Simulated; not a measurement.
# What PBEsol and HSE06 cost for AgSi215

The system is a supercell of composition AgSi215 with a charge of +1 per cell. A run at the HSE06 level (216 atoms, 1×1×1 shifted k mesh) took 5.6 min, on one NVIDIA GB300 GPU and 8 threads of an Arm Neoverse V2. Every run below took under ten minutes.

Cell: 216 atoms, edges of 16.298 Å, angles of 90°, 20.04 Å³ per atom. Single point with forces, populations and analysis of states, run with an electronic-structure code. Settings: plane waves to 420 eV with PAW; a 1×1×1 shifted k mesh; no spin polarisation; symmetry off. HSE06 took 5.6 min on one NVIDIA GB300 GPU and 8 threads of an Arm Neoverse V2. Result: gap 0.48 eV, largest force 0.334 eV/Å.

Starting cell: 216 atoms, edges of 16.298 Å, angles of 90°, 20.04 Å³ per atom. Its atoms' positions may differ from those above. Relaxation of the atoms, computed with an electronic-structure code. Further output: populations. Settings: plane waves to 420 eV with PAW; a 1×1×1 shifted k mesh; no spin polarisation; symmetry off. PBEsol took 28 s on one NVIDIA GB300 GPU and 8 threads of an Arm Neoverse V2. Result: gap 0.25 eV.

The HSE06 run was launched with `dft run in.yaml --threads 8 --pin off --max-ram 118750MiB --runs-dir r --events-out ev --progress --plain --backend cuda --devices 0,`.

Times are wall-clock times, each measured once on a host shared with other jobs, which makes it rough. Other jobs may have used the GPU too. The program was a development build of December 2026, and later builds may differ in speed. Gaps lie between the cell's highest filled and lowest empty level on the k mesh. The results hold for the settings shown, and need not be converged.
